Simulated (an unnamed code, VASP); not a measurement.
# What r²SCAN cost for Ge2Si

The system is a crystal of composition Ge2Si. A relaxation of cell and atoms at the r²SCAN level (3 atoms, 6×6×6 k mesh) needed 17 s in the unnamed code, on 1 thread of an AMD EPYC 7R43 (Zen 3).

Starting cell: 3 atoms, space group Fm-3m, edges of 4.116 Å, angles of 60°, 16.44 Å³ per atom. Relaxation of cell and atoms, computed with the unnamed code. Settings: plane waves to 500 eV with PAW; a 6×6×6 k mesh; no spin polarisation. r²SCAN took 17 s on 1 thread of an AMD EPYC 7R43 (Zen 3). Result: relaxed volume 19.40 Å³/atom, no gap.

Another cell: 3 atoms, space group Fm-3m, edges of 4.398 Å, angles of 60°, 20.06 Å³ per atom. Single point with fields on a grid, run with VASP 6.6.1. Settings: plane waves to 520 eV with PAW (Ge_d, Si); a 14×14×14 k mesh; no spin polarisation; PBE with 1 MPI rank on an Intel Xeon Platinum 8259CL (Cascade Lake). Result: no gap, pressure −0.1 GPa.

The r²SCAN run was launched with `dft run input.yaml --threads 1 --pin off --max-ram 2560MiB --backend cpu --events-out ev --progress --plain --runs-dir out`.

Times are wall-clock times, each measured once on a shared host, where other jobs can slow it. The unnamed code was a development build of December 2026, and later builds may differ in speed. Results belong to these settings; their convergence is not shown here.
